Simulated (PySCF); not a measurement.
# What PBE and PBE0 cost for C3H6F3O2P

C3H6F3O2P (SMILES CP(=O)(CO)C(F)(F)F) has 15 atoms, and is taken here as neutral and with spin multiplicity 1. A TDDFT calculation at the PBE0/def2-SVPD level (247 basis functions) finished in 56 s in PySCF, on 1 thread of an Arm Neoverse V2. Every run below took under a minute.

Neighbour distances include: P–O 1.46 Å, C–P 1.82 to 1.89 Å, C–F 1.33 to 1.34 Å, C–O 1.40 Å. TDDFT calculations with polarisability, run with PySCF 2.14.0 (with in-house routines). Settings: def2-SVPD (247 functions); density fitting. Hardware for each run: 1 thread of an Arm Neoverse V2.
- PBE (1 singlet and 5 triplets; Tamm–Dancoff): 50 s; lowest singlet excitation 5.93 eV, HOMO–LUMO gap 5.80 eV
- PBE0 (6 singlets and 2 triplets): 56 s; lowest singlet excitation 6.72 eV, HOMO–LUMO gap 8.19 eV

No ratio is drawn from the two times, since the runs differ in settings.

Times are wall-clock times, each measured once on a host shared with other jobs, which makes it rough. Results belong to these settings; their convergence is not shown here.
